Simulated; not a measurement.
# The cost of calculations on C4H5BrN2

C4H5BrN2 (SMILES Cn1cc(Br)cn1) has 12 atoms, and is taken here as neutral and with spin multiplicity 1. A run at the r²SCAN-D4/def2-SVP level (141 basis functions) took 4.8 s, on 2 threads of an Intel Xeon at 2.7 GHz. Every run below took under ten seconds.

Neighbour distances include: C–Br 1.88 Å, N–N 1.33 Å, C–N 1.32 to 1.43 Å, C–C 1.38 to 1.40 Å. Single points, computed with an electronic-structure code. Hardware for each run: 2 threads of an Intel Xeon at 2.7 GHz.
- r²SCAN-D4 (def2-SVP, 141 functions; no search from other starts): 4.8 s; energy −2838.40395 hartree, HOMO–LUMO gap 5.32 eV
- HF (STO-3G, 53 functions): 0.61 s; energy −2804.64715 hartree

No ratio is drawn from the two times, since the runs differ in settings.

The r²SCAN-D4/def2-SVP run was launched with `dft run input.yaml --threads 2 --pin off --max-ram 5220MiB --events-out events.jsonl --progress --plain --runs-dir runs`.

Each time is the wall time of a single run on a shared host, where other jobs can slow it. The times of the program are those of a development build of December 2026. Unless noted, its times include a search for a lower state from other starts. The results hold for the settings shown, and need not be converged.
